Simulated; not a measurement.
How long does CCSD(T) take for CH6OSi2?

CH6OSi2 (SMILES O=C([SiH3])[SiH3]) has 10 atoms, and is taken here as neutral and with spin multiplicity 1. A run at the CCSD(T)/def2-TZVPP level (230 basis functions) needed 2.1 min, on 2 threads of an Arm Neoverse V1. Every run below took under five minutes.

Neighbour distances: Si–C 1.94 Å, C–O 1.21 Å, Si–H 1.48 to 1.49 Å. Single points, computed with an electronic-structure code. Hardware for each run: 2 threads of an Arm Neoverse V1.

Method     Basis                       Energy (hartree)  Correlation energy (hartree)  HOMO–LUMO gap (eV)  Dipole (D)  Wall time  Notes
BLYP-D4    def2-TZVPP (230 functions)  −695.92348        –                             2.22                –           3.1 s
revPBE-D4  def2-TZVPP (230 functions)  −695.80971        –                             2.19                –           2.9 s
B97M-V     def2-TZVPP (230 functions)  −695.76883        –                             2.73                –           14 s
r²SCAN-D4  def2-TZVPP (230 functions)  −695.82538        –                             2.53                1.74        7.5 s      also forces
BHLYP-D4   def2-TZVPP (230 functions)  −695.88820        –                             7.14                –           4.6 s
HSE06-D4   def2-TZVPP (230 functions)  −695.54851        –                             3.82                –           4.8 s
PBE0-D4    def2-TZVPP (230 functions)  −695.56811        –                             4.60                –           4.5 s
PBE-QIDH   def2-TZVPP (230 functions)  −695.37160        –                             –                   –           8.5 s      12 frozen orbitals
MP2        def2-QZVPP (434 functions)  −694.82345        −0.68397                      –                   –           32 s       12 frozen orbitals
RPA@PBE    def2-TZVPP (230 functions)  −695.17457        −1.12200                      –                   –           8.0 s      12 frozen orbitals
CCSD(T)    def2-TZVPP (230 functions)  −694.82958        −0.71357                      –                   –           2.1 min    12 frozen orbitals

At the same numerical settings on the same kind of machine, PBE-QIDH/def2-TZVPP took about 2.8 times as long as BLYP-D4/def2-TZVPP, RPA@PBE/def2-TZVPP about 2.6 times and CCSD(T)/def2-TZVPP about 42 times. No ratio to BLYP-D4/def2-TZVPP is drawn for r²SCAN-D4/def2-TZVPP or MP2/def2-QZVPP, since the runs differ in settings.

The CCSD(T)/def2-TZVPP run was launched with:
    dft run in.yaml --threads 2 --pin off --events-out ev --progress --plain --max-ram 4352MiB

Times are wall-clock times, each measured once on a shared host, where other jobs can slow it. The times of the program are those of a development build of December 2026. Unless noted, its times include a search for a lower state from other starts. Results belong to these settings; their convergence is not shown here.
